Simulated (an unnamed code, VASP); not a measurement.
# The cost of calculations on PtTl

The system is a crystal of composition PtTl. A relaxation of cell and atoms at the r²SCAN level (2 atoms, 11×11×9 k mesh) finished in 25 min in VASP, with 1 MPI rank on an AMD EPYC (Zen 5).

Starting cell: 2 atoms, space group P4/mmm, edges of 3.019, 3.019 and 3.887 Å, angles of 90°, 17.71 Å³ per atom. Relaxation of cell and atoms, run with VASP 6.6.1. Settings: plane waves to 550 eV with PAW (Pt, Tl_d); an 11×11×9 k mesh; no spin polarisation. r²SCAN took 25 min with 1 MPI rank on an AMD EPYC (Zen 5). Result: relaxed volume 19.31 Å³/atom, no gap.

The time of r²SCAN includes a first relaxation with PBE, which took 5.7 min.

Starting cell: 2 atoms, space group P4/mmm, edges of 3.435, 3.435 and 3.971 Å, angles of 90°, 23.43 Å³ per atom. Relaxation of cell and atoms, computed with the unnamed code. Settings: plane waves to 420 eV with PAW; a 6×6×5 k mesh; no spin polarisation; PBE. Result: relaxed volume 22.59 Å³/atom, no gap.

Each step of the r²SCAN run was launched with `mpirun -np 1 vasp_std > vasp.out`.

Times are wall-clock times, each measured once on a host shared with other jobs, which makes it rough. The unnamed code was a development build of December 2026. Results belong to these settings; their convergence is not shown here.
